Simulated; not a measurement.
# Timings for Ga33N31: PBEsol and HSE06

The system is a supercell of composition Ga33N31. A run at the HSE06 level (64 atoms, 1×1×1 shifted k mesh) finished in 28 s, on one NVIDIA GB200 GPU and 8 threads of an Arm Neoverse V2.

Cell: 64 atoms, edges of 8.996 Å, angles of 90°, 11.38 Å³ per atom. Single point with forces, populations and analysis of states, run with an electronic-structure code. Settings: plane waves to 420 eV with PAW; a 1×1×1 shifted k mesh; spin-polarised; symmetry off. HSE06 took 28 s on one NVIDIA GB200 GPU and 8 threads of an Arm Neoverse V2. Result: gap 1.30 eV, largest force 0.192 eV/Å, net moment 2.00 μB.

Starting cell: 64 atoms, edges of 8.996 Å, angles of 90°, 11.38 Å³ per atom. Its atoms' positions may differ from those above. Relaxation of the atoms, run with an electronic-structure code. Further output: populations. Settings: plane waves to 420 eV with PAW; a 1×1×1 shifted k mesh; no spin polarisation; symmetry off. PBEsol took 5.4 s on one NVIDIA GB200 GPU and 8 threads of an Arm Neoverse V2. Result: gap 0.27 eV.

The HSE06 run was launched with `dft run in.yaml --threads 8 --pin off --max-ram 118750MiB --runs-dir r --events-out ev --progress --plain --backend cuda --devices 0, --max-vram 170GiB`.

Each time is the wall time of a single run on a shared host, where other jobs can slow it. Other jobs may have used the GPU too. The program was a development build of December 2026, and later builds may differ in speed. With spin, its times can include a search for a lower state. Gaps lie between the cell's highest filled and lowest empty level on the k mesh. The 1×1×1 mesh is coarse, and a denser one would cost more. The results hold for the settings shown, and need not be converged.
